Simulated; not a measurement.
# How long does CCSD(T) take for B7H6F?

B7H6F has 14 atoms, and is taken here with a charge of −2 and with spin multiplicity 1. A run at the CCSD(T)/def2-SVPD level (211 basis functions) finished in 2.4 min, on 4 threads of an Intel Xeon at 2.5 GHz, building on an earlier run. Every run below took under five minutes.

Neighbour distances: B–F 1.44 Å, B–B 1.67 to 1.83 Å, B–H 1.23 Å. Single points, computed with an electronic-structure code. Settings: no search from other starts; started from an earlier run. Each one ran with 4 threads of an Intel Xeon at 2.5 GHz.

| Method | Basis | Energy (hartree) | Correlation energy (hartree) | HOMO–LUMO gap (eV) | Wall time | Notes |
| --- | --- | --- | --- | --- | --- | --- |
| LDA | def2-TZVPD (353 functions) | −274.98013 | – | 2.61 | 6.0 s |  |
| BLYP-D4 | def2-TZVPD (353 functions) | −277.46561 | – | 2.31 | 11 s |  |
| r²SCAN-D4 | def2-TZVPD (353 functions) | −277.42827 | – | 3.09 | 13 s |  |
| CAM-B3LYP-D4 | def2-TZVPD (353 functions) | −277.41836 | – | 5.43 | 22 s |  |
| PBE0-D4 | def2-TZVPD (353 functions) | −277.25728 | – | 3.81 | 14 s |  |
| MP2 | def2-TZVPD (353 functions) | −276.83726 | −1.07518 | – | 31 s | 8 frozen orbitals |
| RPA@PBE | def2-TZVPD (353 functions) | −277.42180 | −1.72027 | – | 32 s | 8 frozen orbitals |
| CCSD(T) | def2-SVPD (211 functions) | −276.47478 | −1.00177 | – | 2.4 min | 8 frozen orbitals |

No ratio to LDA/def2-TZVPD is drawn for the higher levels, because of different settings or a start from an earlier run. The highest filled level lies above zero in at least one run, where the extra charge is then held only by the finite basis.

Another geometry was used too. Neighbour distances: B–F 1.43 Å, B–B 1.66 to 1.83 Å, B–H 1.22 Å. Single points, computed with an electronic-structure code. Settings: def2-TZVPD (353 functions); no search from other starts; started from an earlier run. Each run used 4 threads of an AMD EPYC 7B13 (Zen 3).

| Method | Energy (hartree) | HOMO–LUMO gap (eV) | Wall time | Notes |
| --- | --- | --- | --- | --- |
| PBE-D4 | −277.21310 | 2.38 | 5.5 s | also forces |
| PBE-QIDH | −277.19698 | – | 16 s | 8 frozen orbitals |

No cost ratio is given, since the runs differ in settings. The highest filled level lies above zero in at least one run, where the extra charge is then held only by the finite basis.

The CCSD(T)/def2-SVPD run was launched with `dft run in.yaml --threads 4 --pin off --events-out ev --progress --plain --max-ram 4787MiB`.

Times are wall-clock times, each measured once on a host shared with other jobs, which makes it rough. The program was a development build of December 2026, and later builds may differ in speed. The results hold for the settings shown, and need not be converged.
